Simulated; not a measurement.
# What PBE and CCSD(T) cost for C2H7AlOSi

C2H7AlOSi (SMILES O[SiH]1C[CH2][AlH]1) has 12 atoms, and is taken here as neutral and with spin multiplicity 1. A run at the CCSD(T)/def2-TZVPP level (275 basis functions) took 3.1 min, on 4 threads of an Arm Neoverse V1. Every run below took under five minutes.

Neighbour distances include: Al–Si 2.44 Å, Si–O 1.66 Å, Si–C 1.91 Å, Al–C 1.98 Å. Single points, computed with an electronic-structure code. Hardware for each run: 4 threads of an Arm Neoverse V1.

| Method | Basis | Energy (hartree) | Correlation energy (hartree) | HOMO–LUMO gap (eV) | Dipole (D) | Wall time | Notes |
| --- | --- | --- | --- | --- | --- | --- | --- |
| PBE-D4 | def2-TZVPP (275 functions) | −687.19070 | – | 2.96 | 1.03 | 3.3 s | also forces |
| r²SCAN-D4 | def2-TZVPP (275 functions) | −687.52243 | – | 3.41 | 1.00 | 6.5 s | also forces |
| PBE0-D4 | def2-TZVPP (275 functions) | −687.25552 | – | 4.78 | – | 5.5 s |  |
| ωB97M-V | def2-TZVPP (275 functions) | −687.55463 | – | 8.42 | 0.86 | 17 s | also forces |
| ωB97X-V | def2-TZVPP (275 functions) | −687.52865 | – | 8.92 | – | 12 s |  |
| B2PLYP | def2-TZVPP (275 functions) | −687.29729 | – | – | – | 9.0 s | 13 frozen orbitals |
| MP2 | def2-QZVPP (521 functions) | −686.47300 | −0.83645 | – | – | 44 s | 13 frozen orbitals |
| CCSD(T) | def2-TZVPP (275 functions) | −686.47281 | −0.85945 | – | – | 3.1 min | 13 frozen orbitals |

On like hardware and at like settings, r²SCAN-D4/def2-TZVPP took about 2.0 times as long as PBE-D4/def2-TZVPP, and ωB97M-V/def2-TZVPP about 5.1 times. No ratio to PBE-D4/def2-TZVPP is drawn for the other higher levels, since the runs differ in settings.

The CCSD(T)/def2-TZVPP run was launched with `dft run in.yaml --threads 4 --pin off --events-out ev --progress --plain --max-ram 10444MiB`.

Times are wall-clock times, each measured once on a shared host, where other jobs can slow it. The times of the program are those of a development build of December 2026. Unless noted, its times include a search for a lower state from other starts. The results hold for the settings shown, and need not be converged.
